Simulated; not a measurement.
# C5H3BrN2O: results and run times by method

C5H3BrN2O (SMILES O=Cc1cc(Br)ncn1) has 12 atoms, and is taken here as neutral and with spin multiplicity 1. A run at the CCSD(T)/def2-SVP level (159 basis functions) took 3.5 min, on 2 threads of an Intel Xeon at 2.5 GHz (Skylake/Cascade Lake).

Neighbour distances include: C–Br 1.90 Å, C–O 1.21 Å, C–N 1.32 to 1.34 Å, C–C 1.40 to 1.50 Å. Single points, run with an electronic-structure code. Hardware for each run: 2 threads of an Intel Xeon at 2.5 GHz (Skylake/Cascade Lake).
- MP2 (def2-TZVPP, 338 functions; 17 frozen orbitals): 60 s; energy −2949.04562 hartree, correlation energy −1.65991 hartree
- CCSD(T) (def2-SVP, 159 functions; 17 frozen orbitals): 3.5 min; energy −2948.08163 hartree, correlation energy −1.44133 hartree

No cost ratio is given, since the runs differ in settings.

Another geometry was used too. Neighbour distances include: C–Br 1.89 Å, C–O 1.19 Å, C–N 1.31 to 1.33 Å, C–C 1.39 to 1.49 Å. Single point, computed with an electronic-structure code. Settings: def2-SVP (159 functions); no search from other starts. r²SCAN-D4 took 9.0 s on 2 threads of an Intel Xeon at 2.5 GHz (Skylake/Cascade Lake). Result: energy −2950.39367 hartree, HOMO–LUMO gap 2.92 eV.

The CCSD(T)/def2-SVP run was launched with `dft run input.yaml --threads 2 --pin off --max-ram 5220MiB --events-out events.jsonl --progress --plain --runs-dir runs`.

Times are wall-clock times, each measured once on a shared host, where other jobs can slow it. The times of the program are those of a development build of December 2026. Unless noted, its times include a search for a lower state from other starts. The results hold for the settings shown, and need not be converged.
